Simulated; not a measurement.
# What r²SCAN and CCSD(T) cost for C3H6BF3O

C3H6BF3O (SMILES FCOCCB(F)F) has 14 atoms, and is taken here as neutral and with spin multiplicity 1. A run at the CCSD(T)/def2-SVP level (142 basis functions) finished in 48 s, on 4 threads of an Arm Neoverse V1. Every run below took under a minute.

Neighbour distances include: C–F 1.39 Å, C–O 1.38 to 1.43 Å, B–F 1.33 to 1.34 Å, C–C 1.52 Å. Single points, run with an electronic-structure code. Hardware for each run: 4 threads of an Arm Neoverse V1.

| Method | Basis | Energy (hartree) | Correlation energy (hartree) | Wall time | Notes |
| --- | --- | --- | --- | --- | --- |
| MP2 | def2-TZVPP (332 functions) | −516.89139 | −1.58167 | 14 s | 8 frozen orbitals |
| CCSD(T) | def2-SVP (142 functions) | −515.99546 | −1.30891 | 48 s | 8 frozen orbitals |

No ratio is drawn from the two times, since the runs differ in settings.

Another geometry was used too. Neighbour distances include: C–F 1.38 Å, C–O 1.36 to 1.43 Å, B–F 1.32 Å, C–C 1.53 Å. Single point, run with an electronic-structure code. Settings: def2-SVP (142 functions); no search from other starts. r²SCAN-D4 took 1.9 s on 4 threads of an Arm Neoverse V1. Result: energy −517.00761 hartree.

The CCSD(T)/def2-SVP run was launched with `dft run input.yaml --threads 4 --pin off --max-ram 7830MiB --events-out events.jsonl --progress --plain --runs-dir runs`.

Each time is the wall time of a single run on a host shared with other jobs, which makes it rough. The program was a development build of December 2026, and later builds may differ in speed. Unless noted, its times include a search for a lower state from other starts. Results belong to these settings; their convergence is not shown here.
